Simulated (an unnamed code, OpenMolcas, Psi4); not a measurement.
What PBE and CCSD(T) cost for InCl3

InCl3 (SMILES [Cl][In]([Cl])[Cl]) has 4 atoms, and is taken here as neutral and with spin multiplicity 3, which need not be its ground state. A run at the CCSD(T)/def2-SVP level (80 basis functions) needed 93 s in the unnamed code, on 1 thread of an Arm Neoverse V2.

Neighbour distances: In–Cl 2.29 Å. Single points, computed with the unnamed code. Settings: def2-SVP (80 functions); unrestricted; core potential. Hardware for each run: 1 thread of an Arm Neoverse V2.

Method   Energy (hartree)  Correlation energy (hartree)  Wall time  Notes
PBE      −1569.72045       –                             42 s
revPBE   −1570.07576       –                             42 s
HF       −1567.23228       –                             17 s
BHLYP    −1570.17148       –                             44 s
HSE06    −1569.79006       –                             74 s
PBE0     −1569.81279       –                             70 s
B2PLYP   −1569.53059       –                             49 s       19 frozen orbitals
MP2      −1567.68490       −0.45262                      26 s       19 frozen orbitals
RPA@PBE  −1567.99773       −0.85348                      56 s       19 frozen orbitals
CCSD(T)  −1567.74236       −0.51008                      93 s       19 frozen orbitals

No ratio to PBE is drawn for the higher levels, because of different settings or searches for a lower state. MP2 gives 89 % of the correlation energy of CCSD(T).

The geometry is the same as above. Single points, computed with Psi4 1.11. Settings: def2-SVP (80 functions); unrestricted; core potential. Each one ran with 1 thread of an Intel Xeon at 2.5 GHz (Skylake/Cascade Lake).

Method   Energy (hartree)  Correlation energy (hartree)  Dipole (D)  Notes
PBE      −1569.72044       –                             0.00        also forces
r²SCAN   −1570.26524       –                             0.00
HF       −1567.23225       –                             6.05        also forces
B3LYP    −1570.37554       –                             0.00        also forces
B2PLYP   −1569.53063       –                             –           19 frozen orbitals; density fitting for correlation
MP2      −1567.68487       −0.45262                      –           19 frozen orbitals
MP3      −1567.72391       −0.49166                      –           19 frozen orbitals
CCSD(T)  −1567.74234       −0.51009                      –           19 frozen orbitals

MP2 gives 89 % of the correlation energy of CCSD(T).

The geometry is the same as above. Single points, computed with OpenMolcas 26.06. Settings: def2-SVP (80 functions); core potential. Hardware for each run: 1 thread of an Arm Neoverse V1.

Method   Energy (hartree)  Dipole (D)  Notes
PBE      −1569.72045       0.00        unrestricted
r²SCAN   −1570.26278       4.18        unrestricted
HF       −1567.18890       0.04        unrestricted
PBE0     −1569.81279       0.00        unrestricted
CCSD(T)  −1567.74171       –           19 frozen orbitals; restricted open-shell

The CCSD(T) (unnamed code) run was launched with:
    dft run in.yaml --threads 1 --pin off --max-ram 3480MiB --events-out events.jsonl --progress --plain --runs-dir runs

Times are wall-clock times, each measured once on a shared host, where other jobs can slow it. The unnamed code was a development build of December 2026, and later builds may differ in speed. Unless noted, its times include a search for a lower state from other starts. The results hold for the settings shown, and need not be converged.
